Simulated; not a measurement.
# C2H7Sb: results and run times by method

C2H7Sb (SMILES C=C.[SbH3]) has 10 atoms, and is taken here as neutral and with spin multiplicity 1. A run at the CCSD(T)/def2-TZVPPD level (249 basis functions) took 2.3 min, on 4 threads of an Arm Neoverse V1. Every run below took under five minutes.

Neighbour distances: C–C 1.32 Å, Sb–H 1.71 Å, C–H 1.08 Å. No bond of normal length joins C2H4 and SbH3, which come within 3.26 Å. Single points, computed with an electronic-structure code. Settings: core potential. Each one ran with 4 threads of an Arm Neoverse V1.

| Method | Basis | Energy (hartree) | Correlation energy (hartree) | HOMO–LUMO gap (eV) | Wall time | Notes |
| --- | --- | --- | --- | --- | --- | --- |
| PBE-D4 | def2-TZVPPD (249 functions) | −320.52505 | – | – | 1.8 s |  |
| revPBE-D4 | def2-TZVPPD (249 functions) | −320.68912 | – | – | 1.8 s |  |
| B97M-V | def2-TZVPPD (249 functions) | −320.65148 | – | – | 8.0 s |  |
| r²SCAN-D4 | def2-TZVPPD (249 functions) | −320.68615 | – | – | 3.4 s |  |
| HSE06-D4 | def2-TZVPPD (249 functions) | −320.54278 | – | – | 2.3 s |  |
| PBE0-D4 | def2-TZVPPD (249 functions) | −320.55060 | – | 6.98 | 2.2 s |  |
| ωB97M-V | def2-TZVPPD (249 functions) | −320.54636 | – | – | 7.5 s |  |
| B2PLYP | def2-TZVPPD (249 functions) | −320.35707 | – | – | 4.7 s | 6 frozen orbitals |
| MP2 | def2-QZVPPD (445 functions) | −320.02014 | −0.96864 | – | 19 s | 6 frozen orbitals |
| CCSD(T) | def2-TZVPPD (249 functions) | −319.81587 | −0.76994 | – | 2.3 min | 6 frozen orbitals |

At the same numerical settings on the same kind of machine, ωB97M-V/def2-TZVPPD took about 4.3 times as long as PBE-D4/def2-TZVPPD, B2PLYP/def2-TZVPPD about 2.7 times and CCSD(T)/def2-TZVPPD about 80 times. No ratio to PBE-D4/def2-TZVPPD is drawn for MP2/def2-QZVPPD, since the runs differ in settings.

The CCSD(T)/def2-TZVPPD run was launched with `dft run in.yaml --threads 4 --pin off --events-out ev --progress --plain --max-ram 9574MiB`.

Each time is the wall time of a single run on a shared host, where other jobs can slow it. The times of the program are those of a development build of December 2026. Unless noted, its times include a search for a lower state from other starts. Results belong to these settings; their convergence is not shown here.
